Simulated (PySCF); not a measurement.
# The cost of calculations on C3FGaN3

C3FGaN3 (SMILES N#[C][Ga-]([F])([C]#N)[C]#N) has 8 atoms, and is taken here with a charge of −1 and with spin multiplicity 1. An NMR calculation at the PBE0/pcSseg-1 level (160 basis functions) took 12 s in PySCF, on 1 thread of an Arm Neoverse V2. Every run below took under a minute.

Neighbour distances: Ga–F 1.80 Å, Ga–C 1.98 Å, C–N 1.16 Å. NMR calculation, run with PySCF 2.14.0 (with in-house routines). Settings: pcSseg-1 (160 functions); density fitting. PBE0 took 12 s on 1 thread of an Arm Neoverse V2. Result: mean C shielding 50.7 ppm, HOMO–LUMO gap 8.63 eV.

The geometry is the same as above. Single point with fields on a grid, computed with PySCF 2.14.0 (with in-house routines). Settings: ma-def2-SVP (162 functions); density fitting. ωB97X-D3(BJ) took 12 s on 1 thread of an Arm Neoverse V2. Result: energy −2302.96770 hartree, HOMO–LUMO gap 12.43 eV.

Times are wall-clock times, each measured once on a shared host, where other jobs can slow it. The results hold for the settings shown, and need not be converged.
